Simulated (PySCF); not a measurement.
# C7H15F at 2 levels of theory: results, times and hardware

C7H15F (SMILES CCC(C)(C)CCF) has 23 atoms, and is taken here as neutral and with spin multiplicity 1. An NMR calculation at the PBE0/pcSseg-1 level (211 basis functions) needed 45 s in PySCF, on 1 thread of an Arm Neoverse V1. Every run below took under a minute.

Neighbour distances: C–F 1.38 Å, C–C 1.51 to 1.54 Å, C–H 1.10 Å. NMR calculations, run with PySCF 2.14.0 (with in-house routines). Settings: pcSseg-1 (211 functions); density fitting. Each run used 1 thread of an Arm Neoverse V1.
- KT2: 57 s; mean C shielding 145.2 ppm, mean H shielding 29.65 ppm, HOMO–LUMO gap 7.56 eV
- PBE0 (continuum solvent, tetrahydrofuran): 45 s; mean C shielding 147.7 ppm, mean H shielding 29.76 ppm, HOMO–LUMO gap 10.04 eV

No cost ratio is given, since the runs differ in settings.

Each time is the wall time of a single run on a shared host, where other jobs can slow it. Results belong to these settings; their convergence is not shown here.
